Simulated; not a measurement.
# C5H12FN: results and run times by method

C5H12FN (SMILES CCNCCCF) has 19 atoms, and is taken here as neutral and with spin multiplicity 1. A run at the r²SCAN-D4/def2-SVP level (158 basis functions) needed 1.9 s, on 4 threads of an Arm Neoverse V2.

Neighbour distances include: C–F 1.38 Å, C–N 1.45 Å, C–C 1.52 to 1.53 Å, N–H 1.02 Å. Single points, computed with an electronic-structure code. Each run used 4 threads of an Arm Neoverse V2.
- r²SCAN-D4 (def2-SVP, 158 functions; no search from other starts): 1.9 s; energy −351.87286 hartree
- HF (STO-3G, 47 functions): 0.16 s; energy −345.79807 hartree

No ratio is drawn from the two times, since the runs differ in settings.

The r²SCAN-D4/def2-SVP run was launched with `dft run input.yaml --threads 4 --pin off --max-ram 7830MiB --events-out events.jsonl --progress --plain --runs-dir runs`.

Each time is the wall time of a single run on a shared host, where other jobs can slow it. The program was a development build of December 2026, and later builds may differ in speed. Unless noted, its times include a search for a lower state from other starts. Results belong to these settings; their convergence is not shown here.
